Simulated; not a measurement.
# The cost of calculations on C4H9F2N

C4H9F2N (SMILES CCC(F)(F)CN) has 16 atoms, and is taken here as neutral and with spin multiplicity 1. A run at the CCSD(T)/def2-SVP level (143 basis functions) finished in 37 s, on 4 threads of an Arm Neoverse V1. Every run below took under a minute.

Neighbour distances include: C–F 1.38 Å, C–N 1.45 Å, C–C 1.51 to 1.52 Å, N–H 1.02 Å. Single points, run with an electronic-structure code. Each one ran with 4 threads of an Arm Neoverse V1.

| Method | Basis | Energy (hartree) | Correlation energy (hartree) | Wall time | Notes |
| --- | --- | --- | --- | --- | --- |
| MP2 | def2-TZVPP (343 functions) | −411.61902 | −1.40053 | 9.0 s | 7 frozen orbitals |
| CCSD(T) | def2-SVP (143 functions) | −410.92991 | −1.19683 | 37 s | 7 frozen orbitals |

No cost ratio is given, since the runs differ in settings.

Another geometry was used too. Neighbour distances include: C–F 1.37 Å, C–N 1.44 Å, C–C 1.52 to 1.54 Å, N–H 1.02 Å. Single point, computed with an electronic-structure code. Settings: def2-SVP (143 functions); no search from other starts. r²SCAN-D4 took 1.8 s on 4 threads of an Arm Neoverse V1. Result: energy −411.76920 hartree.

The CCSD(T)/def2-SVP run was launched with `dft run input.yaml --threads 4 --pin off --max-ram 7830MiB --events-out events.jsonl --progress --plain --runs-dir runs`.

Times are wall-clock times, each measured once on a shared host, where other jobs can slow it. The program was a development build of December 2026, and later builds may differ in speed. Unless noted, its times include a search for a lower state from other starts. The results hold for the settings shown, and need not be converged.
